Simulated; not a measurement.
# Si63C63Se: results and run times by method

The system is a supercell of composition Si63C63Se with a charge of −2 per cell. A run at the HSE06 level (127 atoms, 1×1×1 shifted k mesh) took 21 s, on one NVIDIA H100 GPU and 4 threads of an AMD EPYC 7R13 (Zen 3), building on an earlier run. Every run below took under a minute.

Cell: 127 atoms, edges of 12.388 Å, angles of 60°, 10.58 Å³ per atom. Single points with forces, run with an electronic-structure code. Settings: no spin polarisation. Each one ran with one NVIDIA H100 GPU and 4 threads of an AMD EPYC 7R13 (Zen 3).

| Method | Basis | k mesh | Gap (eV) | Largest force (eV/Å) | Wall time | Notes |
| --- | --- | --- | --- | --- | --- | --- |
| PBE | PAW (an earlier set), 420 eV | 2×2×2 shifted | 0.26 | 0.254 | 9.0 s | started from an earlier run; also populations and analysis of states |
| r²SCAN | PAW (an earlier set), 500 eV | 2×2×2 shifted | 0.50 | 0.562 | 5.1 s |  |
| HSE06 | PAW (an earlier set), 420 eV | 1×1×1 shifted | 0.95 | 0.701 | 21 s | started from an earlier run; also populations and analysis of states |

No ratio to PBE is drawn for r²SCAN or HSE06, since the runs differ in settings.

Times are wall-clock times, each measured once on a shared host, where other jobs can slow it. Other jobs may have used the GPU too. The times of the program are those of a development build of December 2026. Gaps lie between the cell's highest filled and lowest empty level on the k mesh. The results hold for the settings shown, and need not be converged.
